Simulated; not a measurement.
# How long does r²SCAN take for CuCd4?

The system is a crystal of composition CuCd4. A run at the r²SCAN level (5 atoms, 12×12×4 k mesh) took 44 s, on 1 thread of an Intel Xeon Platinum 8259CL (Cascade Lake).

Cell: 5 atoms, space group P-3m1, edges of 3.007, 3.007 and 13.047 Å, angles of 90°, 90° and 120°, 20.43 Å³ per atom. Single points with forces and stress, computed with an electronic-structure code. Settings: a 12×12×4 k mesh; no spin polarisation. Each one ran with 1 thread of an Intel Xeon Platinum 8259CL (Cascade Lake).
- PBE (plane waves to 420 eV with PAW; also bands on a path, DOS, Bader charges and populations): 89 s; no gap, pressure 0.0 GPa, largest force 0.000 eV/Å
- r²SCAN (plane waves to 500 eV with PAW): 44 s; no gap, pressure −2.7 GPa, largest force 0.118 eV/Å

No cost ratio is given, since the runs differ in settings.

The r²SCAN run was launched with `dft run input.yaml --threads 1 --pin off --max-ram 2560MiB --backend cpu --events-out ev --progress --plain --runs-dir out`.

Each time is the wall time of a single run on a shared host, where other jobs can slow it. The program was a development build of December 2026, and later builds may differ in speed. The results hold for the settings shown, and need not be converged.
